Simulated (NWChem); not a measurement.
# C3H6B at 3 levels of theory: results, times and hardware

C3H6B (SMILES [BH3-]C1C=C1) has 10 atoms, and is taken here with a charge of −1 and with spin multiplicity 1. A run at the PBE0/pcseg-1 level (86 basis functions) needed 67 s in NWChem, on 1 thread of an Intel Xeon Platinum 8375C (Ice Lake). Every run below took under five minutes.

Neighbour distances: C–C 1.30 to 1.52 Å, B–C 1.63 Å, C–H 1.07 to 1.11 Å, B–H 1.23 Å. Single points with forces, run with NWChem 7.3.0. Each one ran with 1 thread of an Intel Xeon Platinum 8375C (Ice Lake).

| Method | Basis | Energy (hartree) | HOMO–LUMO gap (eV) | Wall time | Notes |
| --- | --- | --- | --- | --- | --- |
| HF | 3-21G (48 functions) | −140.82780 | 13.22 | 3.3 s |  |
| B3LYP | 6-31G* (72 functions) | −142.67225 | 5.78 | 60 s | Cartesian functions |
| PBE0 | pcseg-1 (86 functions) | −142.46794 | 6.05 | 67 s |  |

No ratio to HF/3-21G is drawn for B3LYP/6-31G* or PBE0/pcseg-1, since the runs differ in settings.

The PBE0/pcseg-1 run was launched with `python run.py`.

Each time is the wall time of a single run on a host shared with other jobs, which makes it rough. Results belong to these settings; their convergence is not shown here.
